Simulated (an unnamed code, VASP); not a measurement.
# Si25O47: results and run times by method

The system is a supercell of composition Si25O47 with a charge of +2 per cell. A run at the HSE06 level (72 atoms, 1×1×1 shifted k mesh) finished in 17 s in the unnamed code, on one NVIDIA GB300 GPU and 8 threads of an Arm Neoverse V2.

Cell: 72 atoms, edges of 9.902, 9.902 and 10.886 Å, angles of 90°, 90° and 120°, 12.84 Å³ per atom. Single point with forces, populations and analysis of states, run with the unnamed code. Settings: plane waves to 420 eV with PAW; a 1×1×1 shifted k mesh; no spin polarisation; symmetry off. HSE06 took 17 s on one NVIDIA GB300 GPU and 8 threads of an Arm Neoverse V2. Result: gap 4.88 eV, largest force 0.359 eV/Å.

The cell is the same as above. Single point with forces, stress and fields on a grid, run with VASP 6.6.1. Settings: plane waves to 520 eV with PAW (O, Si); a 1×1×1 shifted k mesh; no spin polarisation; symmetry off. PBEsol result: largest force 0.100 eV/Å.

A busy host probably lengthened the run of PBEsol.

The HSE06 run was launched with `dft run in.yaml --threads 8 --pin off --max-ram 118750MiB --runs-dir r --events-out ev --progress --plain --backend cuda --devices 0,`.

Each time is the wall time of a single run on a shared host, where other jobs can slow it. Other jobs may have used the GPU too. The unnamed code was a development build of December 2026, and later builds may differ in speed. Gaps lie between the cell's highest filled and lowest empty level on the k mesh. The 1×1×1 mesh is coarse, and a denser one would cost more. Results belong to these settings; their convergence is not shown here.
